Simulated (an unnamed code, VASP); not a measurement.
# The cost of calculations on ZrHg

The system is a crystal of composition ZrHg. A run at the r²SCAN level (2 atoms, 12×12×12 k mesh) took 5.4 s in the unnamed code, on 1 thread of an Intel Xeon 6975P-C (Granite Rapids).

Cell: 2 atoms, space group Pm-3m, edges of 3.518 Å, angles of 90°, 21.77 Å³ per atom. Single points with forces and stress, run with the unnamed code. Settings: no spin polarisation. Hardware for each run: 1 thread of an Intel Xeon 6975P-C (Granite Rapids).

| Method | Basis | k mesh | Gap (eV) | Pressure (GPa) | Wall time |
| --- | --- | --- | --- | --- | --- |
| PBE | PAW, 420 eV | 6×6×6 | none | 0.0 | 0.64 s |
| r²SCAN | PAW, 500 eV | 12×12×12 | none | −1.6 | 5.4 s |

No ratio is drawn from the two times, since the runs differ in settings.

Starting cell: 2 atoms, space group Pm-3m, edges of 3.400 Å, angles of 90°, 19.65 Å³ per atom. Relaxation of cell and atoms, computed with VASP 6.6.1. Settings: plane waves to 550 eV with PAW (Hg, Zr_sv); a 6×6×6 k mesh; no spin polarisation; r²SCAN with 1 MPI rank on an AMD EPYC 9R14 (Zen 4). Result: relaxed volume 21.57 Å³/atom, no gap.

The r²SCAN (unnamed code) run was launched with `dft run input.yaml --threads 1 --pin off --max-ram 2560MiB --backend cpu --events-out ev --progress --plain --runs-dir out`.

Each time is the wall time of a single run on a host shared with other jobs, which makes it rough. The unnamed code was a development build of December 2026, and later builds may differ in speed. Results belong to these settings; their convergence is not shown here.
